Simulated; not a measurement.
C5H4N2O2 at 3 levels of theory: results, times and hardware

C5H4N2O2 (SMILES COc1ncoc1C#N) has 13 atoms, and is taken here as neutral and with spin multiplicity 1. A run at the CCSD(T)/def2-SVP level (146 basis functions) took 4.0 min, on 2 threads of an AMD EPYC (Zen 3). Every run below took under five minutes.

Neighbour distances: C–O 1.32 to 1.42 Å, C–N 1.16 to 1.36 Å, C–C 1.38 to 1.41 Å, C–H 1.09 to 1.10 Å. Single points, computed with an electronic-structure code. Hardware for each run: 2 threads of an AMD EPYC (Zen 3).

Method   Basis                       Energy (hartree)  Correlation energy (hartree)  Wall time  Notes
MP2      def2-TZVPP (335 functions)  −452.04058        −1.62159                      59 s       9 frozen orbitals
CCSD(T)  def2-SVP (146 functions)    −451.29709        −1.40174                      4.0 min    9 frozen orbitals

No ratio is drawn from the two times, since the runs differ in settings.

Another geometry was used too. Neighbour distances: C–O 1.32 to 1.42 Å, C–N 1.15 to 1.36 Å, C–C 1.39 to 1.40 Å, C–H 1.07 to 1.09 Å. Single point, run with an electronic-structure code. Settings: def2-SVP (146 functions); no search from other starts. r²SCAN-D4 took 10 s on 2 threads of an AMD EPYC (Zen 3). Result: energy −452.25875 hartree, HOMO–LUMO gap 4.03 eV.

The CCSD(T)/def2-SVP run was launched with:
    dft run input.yaml --threads 2 --pin off --max-ram 5220MiB --events-out events.jsonl --progress --plain --runs-dir runs

Each time is the wall time of a single run on a host shared with other jobs, which makes it rough. The program was a development build of December 2026, and later builds may differ in speed. Unless noted, its times include a search for a lower state from other starts. Results belong to these settings; their convergence is not shown here.
